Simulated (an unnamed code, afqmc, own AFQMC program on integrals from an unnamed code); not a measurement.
SiHF2: results and run times by method

SiHF2 has 4 atoms, and is taken here as neutral and with spin multiplicity 4, which need not be its ground state. A run at the CCSD(T)/def2-QZVPP level (214 basis functions) finished in 41 s in the unnamed code, on one NVIDIA H100 GPU and 1 thread of an AMD EPYC 7R13 (Zen 3).

Neighbour distances: Si–F 1.59 Å, Si–H 1.49 Å. Single points, run with the unnamed code. Settings: unrestricted.

Method    Basis                       Energy (hartree)  Correlation energy (hartree)  Wall time  Hardware                                           Notes
PBE       cc-pVDZ (51 functions)      −489.16465        –                             5.5 s      1 thread, AMD EPYC 7R13 (Zen 3)
r²SCAN    cc-pVDZ (51 functions)      −489.39395        –                             12 s       1 thread, AMD EPYC 7R13 (Zen 3)
HF        cc-pVDZ (51 functions)      −488.11910        –                             0.67 s     1 thread, AMD EPYC 7R13 (Zen 3)
B3LYP     cc-pVDZ (51 functions)      −489.50411        –                             1.4 s      1 thread, AMD EPYC 7R13 (Zen 3)
PBE0      cc-pVDZ (51 functions)      −489.17994        –                             1.6 s      1 thread, AMD EPYC 7R13 (Zen 3)
ωB97M-V   cc-pVDZ (51 functions)      −489.40456        –                             7.0 s      1 thread, AMD EPYC 7R13 (Zen 3)
B2PLYP    cc-pVDZ (51 functions)      −489.21234        –                             1.6 s      1 thread, AMD EPYC 7R13 (Zen 3)                    7 frozen orbitals
RPA@PBE   cc-pVDZ (51 functions)      −488.77231        −0.71705                      7.5 s      1 thread, AMD EPYC 7R13 (Zen 3)                    7 frozen orbitals
CCSD(T)   cc-pVDZ (51 functions)      −488.57943        −0.46032                      12 s       1 thread, AMD EPYC 7R13 (Zen 3)                    7 frozen orbitals; also forces
CCSD(T)   def2-QZVPP (214 functions)  −488.95013        −0.66328                      41 s       1 × NVIDIA H100 + 1 thread, AMD EPYC 7R13 (Zen 3)  7 frozen orbitals
CCSDT(Q)  cc-pVDZ (51 functions)      −488.58196        −0.46284                      30 s       1 × NVIDIA H100 + 1 thread, AMD EPYC 7R13 (Zen 3)  7 frozen orbitals

No ratio to PBE/cc-pVDZ is drawn for the higher levels, because of different hardware or settings or searches for a lower state. CCSDT(Q)/cc-pVDZ lies 2.53 millihartree below CCSD(T)/cc-pVDZ.

The geometry is the same as above. Single point, computed with afqmc (an in-house AFQMC program). Settings: cc-pVDZ (51 functions); unrestricted; 19 correlated electrons; integrals made beforehand; AFQMC/CISD (phaseless, with the CISD trial state; statistical error 0.23 millihartree). Result: energy −488.58063 hartree.

The CCSD(T)/def2-QZVPP run was launched with:
    dft run in.yaml --threads 1 --pin off --events-out ev --progress --plain --max-ram 16896MiB --backend cuda --devices 0, --max-vram 18GiB

Times are wall-clock times, each measured once on a shared host, where other jobs can slow it. Other jobs may have used the GPU too. The unnamed code was a development build of December 2026, and later builds may differ in speed. Unless noted, its times include a search for a lower state from other starts. The results hold for the settings shown, and need not be converged.
